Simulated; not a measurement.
# Timings for ZrHOCl3: PBE and PBE0

ZrHOCl3 has 6 atoms, and is taken here as neutral and with spin multiplicity 1. A geometry optimisation at the PBE0-D4/def2-SVP level (104 basis functions) took 37 s, on 2 threads of an Arm Neoverse V2.

Neighbour distances at the start: Zr–Cl 2.33 to 2.68 Å, Zr–O 1.89 Å, Zr–H 2.38 Å, O–H 0.97 Å. Geometry optimisation, run with an electronic-structure code. Settings: def2-SVP (104 functions); core potential. PBE0-D4 took 37 s on 2 threads of an Arm Neoverse V2. Result: energy −1502.76563 hartree, dipole 3.10 D.

Neighbour distances at the start: Zr–Cl 2.01 to 2.84 Å, Zr–O 1.92 Å, Zr–H 2.32 Å, O–H 0.94 Å. Geometry optimisation, computed with an electronic-structure code. Settings: def2-SVP (104 functions); core potential. PBE-D4 took 24 s on 4 threads of an Arm Neoverse N1. Result: energy −1502.68182 hartree, dipole 3.04 D.

The PBE0-D4 run was launched with `dft run input.yaml --threads 2 --pin off --max-ram 3072MiB --backend cpu --events-out ev --progress --plain --runs-dir out`.

Each time is the wall time of a single run on a shared host, where other jobs can slow it. The times of the program are those of a development build of December 2026. Unless noted, its times include a search for a lower state from other starts. The results hold for the settings shown, and need not be converged.
